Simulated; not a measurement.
# Timings for GaSi2H7: r²SCAN and PBE0

GaSi2H7 (SMILES [SiH3][SiH2][GaH2]) has 10 atoms, and is taken here as neutral and with spin multiplicity 3, which need not be its ground state. A run at the PBE0/def2-TZVPD level (203 basis functions) finished in 18 s, on 2 threads of an AMD EPYC 7R43 (Zen 3). Every run below took under a minute.

Neighbour distances: Ga–Si 2.40 Å, Si–Si 2.35 Å, Ga–H 1.57 Å, Si–H 1.50 Å. Single point, run with an electronic-structure code. Settings: def2-TZVPD (203 functions); unrestricted. PBE0 took 18 s on 2 threads of an AMD EPYC 7R43 (Zen 3). Result: energy −2507.40948 hartree.

Another geometry was used too. Neighbour distances: Ga–Si 2.40 Å, Si–Si 2.34 Å, Ga–H 1.62 Å, Si–H 1.46 to 1.48 Å. Single point, run with an electronic-structure code. Settings: def2-SVP (103 functions); unrestricted; no search from other starts. r²SCAN-D4 took 3.3 s on 2 threads of an AMD EPYC 7R43 (Zen 3). Result: energy −2507.38883 hartree.

The PBE0/def2-TZVPD run was launched with `dft run input.yaml --threads 2 --pin off --max-ram 4350MiB --events-out events.jsonl --progress --plain --runs-dir runs`.

Times are wall-clock times, each measured once on a shared host, where other jobs can slow it. The program was a development build of December 2026, and later builds may differ in speed. Unless noted, its times include a search for a lower state from other starts. Results belong to these settings; their convergence is not shown here.
